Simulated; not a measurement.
# Ga7N7 at 2 levels of theory: results, times and hardware

Ga7N7 has 14 atoms, and is taken here with a charge of −1 and with spin multiplicity 2. A run at the PBE0-D4/def2-TZVP level (553 basis functions) took 13 s, on one NVIDIA H100 GPU and 2 threads of an AMD EPYC 7R13 (Zen 3), building on an earlier run. Every run below took under a minute.

Neighbour distances: Ga–Ga 2.81 to 2.93 Å, Ga–N 1.88 to 1.95 Å. Single points, run with an electronic-structure code. Settings: def2-TZVP (553 functions); unrestricted; no search from other starts; density fitting; started from an earlier run. Each run used one NVIDIA H100 GPU and 2 threads of an AMD EPYC 7R13 (Zen 3).
- PBE-D4: 11 s; energy −13855.01980 hartree
- PBE0-D4: 13 s; energy −13855.23375 hartree

No ratio is drawn from the two times, because of a start from an earlier run. ⟨S²⟩ of the unrestricted determinant reaches 3.65, against 0.75 for a pure spin state.

The PBE0-D4 run was launched with `dft run in.yaml --threads 2 --pin off --events-out ev --progress --plain --max-ram 32768MiB --backend cuda --devices 0, --max-vram 18GiB`.

Each time is the wall time of a single run on a shared host, where other jobs can slow it. Other jobs may have used the GPU too. The times of the program are those of a development build of December 2026. Results belong to these settings; their convergence is not shown here.
